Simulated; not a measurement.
# How long does HSE06 take for Mo18S34?

The system is a supercell of composition Mo18S34 with a charge of +4 per cell. A run at the HSE06 level (52 atoms, 1×1×1 shifted k mesh) needed 48 s, on one NVIDIA H100 GPU and 2 threads of an AMD EPYC 7R13 (Zen 3), building on an earlier run. Every run below took under a minute.

Cell: 52 atoms, edges of 9.367, 9.367 and 12.083 Å, angles of 90°, 90° and 120°, 17.66 Å³ per atom. Single points with forces, run with an electronic-structure code. Settings: a 1×1×1 shifted k mesh; no spin polarisation. Hardware for each run: one NVIDIA H100 GPU and 2 threads of an AMD EPYC 7R13 (Zen 3).

| Method | Basis | Gap (eV) | Largest force (eV/Å) | Wall time | Notes |
| --- | --- | --- | --- | --- | --- |
| PBE | PAW (an earlier set), 550 eV | 0.12 | 0.010 | 7.1 s |  |
| r²SCAN | PAW (an earlier set), 500 eV | 0.14 | 0.217 | 14 s |  |
| HSE06 | PAW (an earlier set), 420 eV | – | 0.606 | 48 s | started from an earlier run; also populations and analysis of states |

No ratio to PBE is drawn for r²SCAN or HSE06, since the runs differ in settings. At one k point in this cell, the results of HSE06 may be off.

Times are wall-clock times, each measured once on a shared host, where other jobs can slow it. Other jobs may have used the GPU too. The program was a development build of December 2026, and later builds may differ in speed. Gaps lie between the cell's highest filled and lowest empty level on the k mesh. The 1×1×1 mesh is coarse, and a denser one would cost more. The results hold for the settings shown, and need not be converged.
